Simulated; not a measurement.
# SeF4: results and run times by method

The system is a crystal of composition SeF4. A relaxation of the atoms at the r²SCAN level (20 atoms, 5×4×2 k mesh) needed 1.9 min, on 4 threads of an Arm Neoverse V2. Every run below took under five minutes.

Starting cell: 20 atoms, space group P2_12_12_1, edges of 4.992, 5.559 and 11.081 Å, angles of 90°, 15.38 Å³ per atom. Relaxations of the atoms, computed with an electronic-structure code. Further output: populations and field gradients. Settings: a 5×4×2 k mesh; no spin polarisation. Hardware for each run: 4 threads of an Arm Neoverse V2.

| Method | Basis | Gap (eV) | Wall time | Notes |
| --- | --- | --- | --- | --- |
| PBE | PAW, 420 eV | 4.23 | 98 s | also fields on a grid |
| r²SCAN | PAW, 500 eV | 4.92 | 1.9 min |  |

No cost ratio is given, since the runs differ in settings.

The r²SCAN run was launched with `dft run input.yaml --threads 4 --pin off --max-ram 8192MiB --backend cpu --events-out ev --progress --plain --runs-dir out`.

Each time is the wall time of a single run on a host shared with other jobs, which makes it rough. The times of the program are those of a development build of December 2026. Gaps are read on the k mesh, which can miss the band edges. Results belong to these settings; their convergence is not shown here.
